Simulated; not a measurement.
# The cost of calculations on In3O3F3

In3O3F3 has 9 atoms, and is taken here as neutral and with spin multiplicity 1. A run at the CCSD(T)/def2-SVP level (162 basis functions) needed 5.5 s, on one NVIDIA H100 GPU and 2 threads of an AMD EPYC 7R13 (Zen 3), building on an earlier run. Every run below took under ten seconds.

Neighbour distances: In–In 3.47 Å, In–F 1.95 Å, In–O 2.00 Å. Single points, run with an electronic-structure code. Settings: no search from other starts; core potential; started from an earlier run. Hardware for each run: one NVIDIA H100 GPU and 2 threads of an AMD EPYC 7R13 (Zen 3).

| Method | Basis | Energy (hartree) | Correlation energy (hartree) | HOMO–LUMO gap (eV) | Wall time | Notes |
| --- | --- | --- | --- | --- | --- | --- |
| PBE-D4 | def2-TZVP (336 functions) | −1095.54530 | – | 2.94 | 2.4 s |  |
| r²SCAN-D4 | def2-TZVP (336 functions) | −1096.02336 | – | 3.39 | 2.6 s |  |
| B3LYP-D4 | def2-TZVP (336 functions) | −1096.22907 | – | 4.64 | 2.5 s |  |
| HSE06-D4 | def2-TZVP (336 functions) | −1095.47656 | – | 4.44 | 2.7 s |  |
| ωB97M-V | def2-TZVP (336 functions) | −1095.75340 | – | 9.36 | 3.5 s |  |
| MP2 | def2-TZVP (336 functions) | −1093.23838 | −2.31177 | – | 3.3 s | 18 frozen orbitals |
| RPA@PBE | def2-TZVP (336 functions) | −1094.06010 | −3.32416 | – | 4.9 s | 18 frozen orbitals |
| CCSD(T) | def2-SVP (162 functions) | −1091.64494 | −1.42299 | – | 5.5 s | 18 frozen orbitals |

No ratio to PBE-D4/def2-TZVP is drawn for the higher levels, because of different settings or a start from an earlier run.

The CCSD(T)/def2-SVP run was launched with `dft run in.yaml --threads 2 --pin off --events-out ev --progress --plain --max-ram 20480MiB --backend cuda --devices 0, --max-vram 18GiB`.

Times are wall-clock times, each measured once on a host shared with other jobs, which makes it rough. Other jobs may have used the GPU too. The program was a development build of December 2026, and later builds may differ in speed. The results hold for the settings shown, and need not be converged.
